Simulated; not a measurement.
# Timings for CH5BSSi: BLYP, CCSD(T) and more

CH5BSSi (SMILES CB1[SiH2]S1) has 9 atoms, and is taken here as neutral and with spin multiplicity 1. A run at the CCSD(T)/def2-TZVPP level (216 basis functions) needed 3.3 min, on 2 threads of an AMD EPYC 7571. Every run below took under five minutes.

Neighbour distances include: Si–S 2.17 Å, B–S 1.78 Å, B–Si 1.94 Å, B–C 1.55 Å. Single points, computed with an electronic-structure code. Each run used 2 threads of an AMD EPYC 7571.

| Method | Basis | Energy (hartree) | Correlation energy (hartree) | HOMO–LUMO gap (eV) | Dipole (D) | Wall time | Notes |
| --- | --- | --- | --- | --- | --- | --- | --- |
| BLYP-D4 | def2-TZVPP (216 functions) | −753.68696 | – | 3.73 | – | 7.5 s |  |
| revPBE-D4 | def2-TZVPP (216 functions) | −753.58995 | – | 3.71 | – | 7.5 s |  |
| B97M-V | def2-TZVPP (216 functions) | −753.56263 | – | 4.19 | – | 27 s |  |
| r²SCAN-D4 | def2-TZVPP (216 functions) | −753.62523 | – | 4.10 | 1.21 | 16 s | also forces |
| HSE06-D4 | def2-TZVPP (216 functions) | −753.35967 | – | 4.87 | – | 9.0 s |  |
| PBE0-D4 | def2-TZVPP (216 functions) | −753.37856 | – | 5.65 | – | 9.0 s |  |
| r²SCAN0-D4 | def2-TZVPP (216 functions) | −753.61269 | – | 5.90 | – | 17 s |  |
| PBE-QIDH | def2-TZVPP (216 functions) | −753.18902 | – | – | – | 21 s | 12 frozen orbitals |
| MP2 | def2-QZVPP (404 functions) | −752.62293 | −0.60862 | – | – | 68 s | 12 frozen orbitals |
| RPA@PBE | def2-TZVPP (216 functions) | −752.93977 | −0.99527 | – | – | 19 s | 12 frozen orbitals |
| CCSD(T) | def2-TZVPP (216 functions) | −752.63572 | −0.64391 | – | – | 3.3 min | 12 frozen orbitals |

On like hardware and at like settings, PBE-QIDH/def2-TZVPP took about 2.8 times as long as BLYP-D4/def2-TZVPP, RPA@PBE/def2-TZVPP about 2.5 times and CCSD(T)/def2-TZVPP about 26 times. No ratio to BLYP-D4/def2-TZVPP is drawn for r²SCAN-D4/def2-TZVPP or MP2/def2-QZVPP, since the runs differ in settings.

The CCSD(T)/def2-TZVPP run was launched with `dft run in.yaml --threads 2 --pin off --events-out ev --progress --plain --max-ram 4352MiB`.

Each time is the wall time of a single run on a shared host, where other jobs can slow it. The program was a development build of December 2026, and later builds may differ in speed. Unless noted, its times include a search for a lower state from other starts. Results belong to these settings; their convergence is not shown here.
